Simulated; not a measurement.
Timings for CH2BrMgSi: PBE0 and CCSD(T)

CH2BrMgSi has 6 atoms, and is taken here with a charge of +1 and with spin multiplicity 1. A run at the CCSD(T)/def2-TZVP level (160 basis functions) needed 56 s, on 2 threads of an Arm Neoverse V2. Every run below took under a minute.

Neighbour distances include: Si–Br 2.58 Å, Mg–Br 2.46 Å, Mg–Si 2.97 Å, Si–C 1.85 Å. Single points, computed with an electronic-structure code. Hardware for each run: 2 threads of an Arm Neoverse V2.

Method   Basis                       Energy (hartree)  Correlation energy (hartree)  HOMO–LUMO gap (eV)  Wall time  Notes
PBE0     def2-TZVPD (190 functions)  −3102.25318       –                             3.84                7.2 s      also forces
CCSD(T)  def2-TZVP (160 functions)   −3100.57519       −0.77613                      –                   56 s       16 frozen orbitals

No cost ratio is given, since the runs differ in settings.

The CCSD(T)/def2-TZVP run was launched with:
    dft run input.yaml --threads 2 --pin off --max-ram 4350MiB --events-out events.jsonl --progress --plain --runs-dir runs

Times are wall-clock times, each measured once on a shared host, where other jobs can slow it. The program was a development build of December 2026, and later builds may differ in speed. Unless noted, its times include a search for a lower state from other starts. The results hold for the settings shown, and need not be converged.
